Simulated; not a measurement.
# How long does PBE0 take for C4Co?

C4Co has 5 atoms, and is taken here as neutral and with spin multiplicity 2. A run at the PBE0-D4/def2-TZVP level (169 basis functions) finished in 95 s, on 4 threads of an Arm Neoverse N1, building on an earlier run. Every run below took under five minutes.

Neighbour distances: Co–C 1.76 Å, C–C 1.27 to 1.32 Å. Single points, run with an electronic-structure code. Settings: def2-TZVP (169 functions); unrestricted; no search from other starts; started from an earlier run. Each run used 4 threads of an Arm Neoverse N1.

| Method | Energy (hartree) | Dipole (D) | Wall time | Notes |
| --- | --- | --- | --- | --- |
| PBE-D4 | −1534.59016 | 8.82 | 2.0 min | also forces |
| r²SCAN-D4 | −1534.90003 | – | 92 s |  |
| PBE0-D4 | −1534.57102 | – | 95 s |  |
| r²SCANh-D4 | −1534.86486 | – | 3.1 min |  |

No ratio to PBE-D4 is drawn for r²SCAN-D4, PBE0-D4 or r²SCANh-D4, since the runs differ in settings. ⟨S²⟩ of the unrestricted determinant reaches 1.80, against 0.75 for a pure spin state.

The PBE0-D4 run was launched with `dft run in.yaml --threads 4 --pin off --events-out ev --progress --plain --max-ram 8704MiB`.

Each time is the wall time of a single run on a shared host, where other jobs can slow it. The times of the program are those of a development build of December 2026. The results hold for the settings shown, and need not be converged.
